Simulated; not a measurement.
# CaGa11O17 at 3 levels of theory: results, times and hardware

The system is a supercell of composition CaGa11O17 with a charge of +1 per cell. A run at the HSE06 level (29 atoms, 1×1×1 shifted k mesh) took 8.1 s, on 8 threads of an AMD EPYC 9R45 (Zen 5), building on an earlier run. Every run below took under ten seconds.

Cell: 29 atoms, edges of 9.250, 5.877 and 6.416 Å, angles of 103.3°, 103.9° and 90°, 11.34 Å³ per atom. Single points with forces, run with an electronic-structure code. Settings: a 1×1×1 shifted k mesh; no spin polarisation. Each one ran with 8 threads of an AMD EPYC 9R45 (Zen 5).

| Method | Basis | Gap (eV) | Largest force (eV/Å) | Wall time | Notes |
| --- | --- | --- | --- | --- | --- |
| PBE | PAW (an earlier set), 550 eV | 3.84 | 0.005 | 1.5 s |  |
| r²SCAN | PAW (an earlier set), 500 eV | 4.43 | 0.393 | 1.9 s |  |
| HSE06 | PAW (an earlier set), 420 eV | 5.68 | 0.430 | 8.1 s | started from an earlier run; also populations and analysis of states |

No ratio to PBE is drawn for r²SCAN or HSE06, since the runs differ in settings. At one k point in this cell, the results of HSE06 may be off.

The HSE06 run was launched with `dft run input.yaml --threads 8 --pin off --max-ram 18841MiB --backend cpu --events-out ev --progress --plain --runs-dir out`.

Each time is the wall time of a single run on a shared host, where other jobs can slow it. The program was a development build of December 2026, and later builds may differ in speed. Gaps lie between the cell's highest filled and lowest empty level on the k mesh. The 1×1×1 mesh is coarse, and a denser one would cost more. The results hold for the settings shown, and need not be converged.
